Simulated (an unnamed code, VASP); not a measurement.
# AlB2N3: results and run times by method

The system is a crystal of composition AlB2N3. A run at the HSE06 level (6 atoms, 8×8×8 k mesh) took 8.6 min in the unnamed code, on 4 threads of an Intel Xeon at 2.5 GHz (Skylake/Cascade Lake).

Cell: 6 atoms, space group I-4m2, edges of 6.246 Å, angles of 154.9°, 154.9° and 35.7°, 7.28 Å³ per atom. Single points with forces, stress and bands on a path, run with the unnamed code. Settings: no spin polarisation. Each run used 4 threads of an Intel Xeon at 2.5 GHz (Skylake/Cascade Lake).

| Method | Basis | k mesh | Gap (eV) | Pressure (GPa) | Largest force (eV/Å) | Wall time |
| --- | --- | --- | --- | --- | --- | --- |
| PBE | PAW, 420 eV | 12×12×12 | 3.26 | 4.7 | 0.281 | 15 s |
| r²SCAN | PAW, 500 eV | 12×12×12 | 3.83 | 0.0 | 0.000 | 22 s |
| HSE06 | PAW, 420 eV | 8×8×8 | 4.55 | −2.9 | 0.139 | 8.6 min |
| PBE0 | PAW, 420 eV | 8×8×8 | 5.31 | −2.9 | 0.124 | 8.4 min |

No ratio to PBE is drawn for r²SCAN, HSE06 or PBE0, since the runs differ in settings.

Starting cell: 6 atoms, space group I-4m2, edges of 6.286 Å, angles of 155°, 155° and 35.7°, 7.39 Å³ per atom. Relaxation of cell and atoms, computed with VASP 6.6.1. Settings: plane waves to 600 eV with PAW (Al, B, N); a 12×12×12 k mesh; no spin polarisation; r²SCAN with 1 MPI rank on an Intel Xeon. Result: relaxed volume 7.29 Å³/atom, gap 3.82 eV.

The HSE06 run was launched with `dft run input.yaml --threads 4 --pin off --max-ram 6451MiB --backend cpu --events-out ev --progress --plain --runs-dir out`.

Each time is the wall time of a single run on a host shared with other jobs, which makes it rough. The times of the unnamed code are those of a development build of December 2026. Gaps are read on the k mesh, which can miss the band edges. Results belong to these settings; their convergence is not shown here.
